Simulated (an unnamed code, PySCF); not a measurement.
# C3H10B2: results and run times by method

C3H10B2 (SMILES BCC(B)C) has 15 atoms, and is taken here as neutral and with spin multiplicity 1. A run at the CCSD(T)/def2-SVP level (120 basis functions) needed 6.9 s in the unnamed code, on 2 threads of an Intel Xeon 6975P-C (Granite Rapids).

Neighbour distances: C–C 1.53 Å, B–C 1.55 Å, C–H 1.10 to 1.13 Å, B–H 1.21 Å. Single points, computed with the unnamed code. Each run used 2 threads of an Intel Xeon 6975P-C (Granite Rapids).

| Method | Basis | Energy (hartree) | Correlation energy (hartree) | Wall time | Notes |
| --- | --- | --- | --- | --- | --- |
| MP2 | def2-TZVPP (295 functions) | −169.53947 | −0.73047 | 7.2 s | 5 frozen orbitals |
| CCSD(T) | def2-SVP (120 functions) | −169.32037 | −0.69161 | 6.9 s | 5 frozen orbitals |

No ratio is drawn from the two times, since the runs differ in settings.

Another geometry was used too. Neighbour distances: C–C 1.53 to 1.55 Å, B–C 1.57 Å, C–H 1.09 to 1.10 Å, B–H 1.17 Å. NMR calculation with field gradients and fields on a grid, computed with PySCF 2.14.0 (with in-house routines). Settings: pcSseg-1 (135 functions); density fitting; PBE0. Result: mean C shielding 157.4 ppm, mean H shielding 27.74 ppm, HOMO–LUMO gap 6.72 eV.

Another geometry was used too. Neighbour distances: C–C 1.53 to 1.54 Å, B–C 1.57 Å, C–H 1.09 to 1.10 Å, B–H 1.17 Å. Single point, run with the unnamed code. Settings: def2-SVP (120 functions); no search from other starts. r²SCAN-D4 took 1.1 s on 2 threads of an Intel Xeon Platinum 8488C (Sapphire Rapids). Result: energy −169.73200 hartree.

The CCSD(T)/def2-SVP run was launched with `dft run input.yaml --threads 2 --pin off --max-ram 5220MiB --events-out events.jsonl --progress --plain --runs-dir runs`.

Each time is the wall time of a single run on a shared host, where other jobs can slow it. The times of the unnamed code are those of a development build of December 2026. Unless noted, its times include a search for a lower state from other starts. Results belong to these settings; their convergence is not shown here.
